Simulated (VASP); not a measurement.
# How long does r²SCAN take for SmAl?

The system is a crystal of composition SmAl. A run at the r²SCAN level (2 atoms, 12×12×12 k mesh) finished in 17 min in VASP, with 1 MPI rank on an AMD EPYC (Zen 5).

Cell: 2 atoms, space group Pm-3m, edges of 3.671 Å, angles of 90°, 24.74 Å³ per atom. Single points with populations and fields on a grid, run with VASP 6.6.1. Settings: spin-polarised.
- PBE (plane waves to 600 eV with PAW (Al, Sm); 8×8×8 mesh): 78 s with 1 MPI rank on an Intel Xeon 6975P-C (Granite Rapids); no gap, pressure 2.5 GPa, net moment 5.83 μB
- r²SCAN (plane waves to 800 eV with PAW (Al, Sm); 12×12×12 mesh): 17 min with 1 MPI rank on an AMD EPYC (Zen 5); no gap, pressure 2.4 GPa, net moment 5.72 μB

No ratio is drawn from the two times, since the runs differ in hardware and settings. The time of r²SCAN includes a first step with PBE, which took 5.5 min.

Each step of the r²SCAN run was launched with `mpirun -np 1 vasp_std > vasp.out`.

Times are wall-clock times, each measured once on a shared host, where other jobs can slow it. Some runs may not have reached the lowest state. Results belong to these settings; their convergence is not shown here.
